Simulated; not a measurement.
# What HF and r²SCAN cost for GeSi2H4F

GeSi2H4F (SMILES F[Si+]=[GeH][SiH3]) has 8 atoms, and is taken here with a charge of +1 and with spin multiplicity 1. A run at the r²SCAN-D4/def2-SVP level (102 basis functions) finished in 0.92 s, on 2 threads of an Intel Xeon 6975P-C (Granite Rapids). Every run below took under ten seconds.

Neighbour distances: Ge–Si 2.51 to 2.54 Å, Si–F 1.62 Å, Ge–H 1.60 Å, Si–H 1.47 Å. Single points, computed with an electronic-structure code. Hardware for each run: 2 threads of an Intel Xeon 6975P-C (Granite Rapids).

| Method | Basis | Energy (hartree) | HOMO–LUMO gap (eV) | Wall time | Notes |
| --- | --- | --- | --- | --- | --- |
| r²SCAN-D4 | def2-SVP (102 functions) | −2757.30692 | 1.98 | 0.92 s | no search from other starts |
| HF | STO-3G (45 functions) | −2723.12493 | – | 0.16 s |  |

No ratio is drawn from the two times, since the runs differ in settings.

The r²SCAN-D4/def2-SVP run was launched with `dft run input.yaml --threads 2 --pin off --max-ram 4350MiB --events-out events.jsonl --progress --plain --runs-dir runs`.

Each time is the wall time of a single run on a host shared with other jobs, which makes it rough. The program was a development build of December 2026, and later builds may differ in speed. Unless noted, its times include a search for a lower state from other starts. Results belong to these settings; their convergence is not shown here.
